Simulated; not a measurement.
The cost of calculations on SiHTeClF

SiHTeClF (SMILES F[SiH](Cl)[Te]) has 5 atoms, and is taken here as neutral and with spin multiplicity 2. A run at the CCSD(T)/def2-SVP level (81 basis functions) finished in 33 s, on 1 thread of an Arm Neoverse V2. Every run below took under five minutes.

Neighbour distances: Si–Te 2.47 Å, Si–Cl 2.06 Å, Si–F 1.62 Å, Si–H 1.48 Å. Single points, computed with an electronic-structure code. Settings: unrestricted; core potential. Each one ran with 1 thread of an Arm Neoverse V2.

Method   Basis                       Energy (hartree)  Correlation energy (hartree)  Dipole (D)  Wall time  Notes
PBE0     def2-TZVPD (197 functions)  −1117.99720       –                             1.44        92 s       also forces
MP2      def2-TZVPP (179 functions)  −1116.65488       −0.98645                      –           42 s       15 frozen orbitals
CCSD(T)  def2-SVP (81 functions)     −1115.80565       −0.54694                      –           33 s       15 frozen orbitals

No ratio to PBE0/def2-TZVPD is drawn for MP2/def2-TZVPP or CCSD(T)/def2-SVP, since the runs differ in settings.

Another geometry was used too. Neighbour distances: Si–Te 2.47 Å, Si–Cl 2.01 Å, Si–F 1.61 Å, Si–H 1.45 Å. Single point, run with an electronic-structure code. Settings: def2-SVP (81 functions); unrestricted; no search from other starts; core potential. r²SCAN-D4 took 10 s on 1 thread of an Arm Neoverse V2. Result: energy −1117.95604 hartree.

The CCSD(T)/def2-SVP run was launched with:
    dft run input.yaml --threads 1 --pin off --max-ram 2610MiB --events-out events.jsonl --progress --plain --runs-dir runs

Each time is the wall time of a single run on a host shared with other jobs, which makes it rough. The program was a development build of December 2026, and later builds may differ in speed. Unless noted, its times include a search for a lower state from other starts. The results hold for the settings shown, and need not be converged.
